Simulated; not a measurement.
Timings for Ta2InSe4: PBE and r²SCAN

The system is a crystal of composition Ta2InSe4. A run at the r²SCAN level (7 atoms, 12×12×4 k mesh) finished in 9.9 min, on 1 thread of an Intel Xeon at 2.5 GHz (Skylake/Cascade Lake).

Cell: 7 atoms, space group P-6m2, edges of 3.420, 3.420 and 15.661 Å, angles of 90°, 90° and 120°, 22.66 Å³ per atom. Single points with forces, stress, bands on a path, DOS, Bader charges and populations, run with an electronic-structure code. Settings: a 12×12×4 k mesh; no spin polarisation. Each run used 1 thread of an Intel Xeon at 2.5 GHz (Skylake/Cascade Lake).

Method      Basis        Gap (eV)  Pressure (GPa)  Largest force (eV/Å)  Wall time  Notes
PBE-D3(BJ)  PAW, 420 eV  none      0.0             0.007                 7.2 min    also fields on a grid
r²SCAN      PAW, 500 eV  none      1.8             0.364                 9.9 min

No ratio is drawn from the two times, since the runs differ in settings.

The r²SCAN run was launched with:
    dft run input.yaml --threads 1 --pin off --max-ram 2560MiB --backend cpu --events-out ev --progress --plain --runs-dir out

Each time is the wall time of a single run on a host shared with other jobs, which makes it rough. The times of the program are those of a development build of December 2026. The results hold for the settings shown, and need not be converged.
